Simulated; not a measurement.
How long does CCSD(T) take for CH5BClN?

CH5BClN has 9 atoms, and is taken here as neutral and with spin multiplicity 1. A run at the CCSD(T)/def2-TZVPP level (205 basis functions) needed 38 s, on 4 threads of an Arm Neoverse V1. Every run below took under a minute.

Neighbour distances include: B–Cl 1.79 Å, B–N 1.39 Å, B–C 1.56 Å, N–H 1.01 Å. The geometry need not be a minimum. Single points, run with an electronic-structure code. Hardware for each run: 4 threads of an Arm Neoverse V1.

Method     Basis                       Energy (hartree)  Correlation energy (hartree)  HOMO–LUMO gap (eV)  Wall time  Notes
LDA        def2-TZVPP (205 functions)  −578.47639        –                             –                   0.80 s
PBE-D4     def2-TZVPP (205 functions)  −580.73468        –                             –                   1.2 s
B97M-V     def2-TZVPP (205 functions)  −580.97229        –                             –                   6.0 s
r²SCAN-D4  def2-TZVPP (205 functions)  −580.98425        –                             –                   2.6 s
HF         STO-3G (29 functions)       −573.11978        –                             –                   0.10 s
B3LYP-D4   def2-TZVPP (205 functions)  −581.12088        –                             –                   1.4 s
PBE0-D4    def2-TZVPP (205 functions)  −580.79052        –                             8.94                1.6 s
ωB97M-V    def2-TZVPP (205 functions)  −581.00467        –                             –                   4.8 s
B2PLYP     def2-TZVPP (205 functions)  −580.84842        –                             –                   2.9 s      8 frozen orbitals
MP2        def2-QZVPP (391 functions)  −580.33460        −0.73307                      –                   11 s       8 frozen orbitals
RPA@PBE    def2-TZVPP (205 functions)  −580.66980        −1.12546                      –                   2.8 s      8 frozen orbitals
CCSD(T)    def2-TZVPP (205 functions)  −580.33372        −0.75060                      –                   38 s       8 frozen orbitals

With matching settings and hardware, B2PLYP/def2-TZVPP took about 2.3 times as long as PBE-D4/def2-TZVPP, RPA@PBE/def2-TZVPP about 2.2 times and CCSD(T)/def2-TZVPP about 30 times. No ratio to PBE-D4/def2-TZVPP is drawn for MP2/def2-QZVPP, since the runs differ in settings.

The CCSD(T)/def2-TZVPP run was launched with:
    dft run in.yaml --threads 4 --pin off --events-out ev --progress --plain --max-ram 9574MiB

Times are wall-clock times, each measured once on a shared host, where other jobs can slow it. The program was a development build of December 2026, and later builds may differ in speed. Unless noted, its times include a search for a lower state from other starts. Results belong to these settings; their convergence is not shown here.
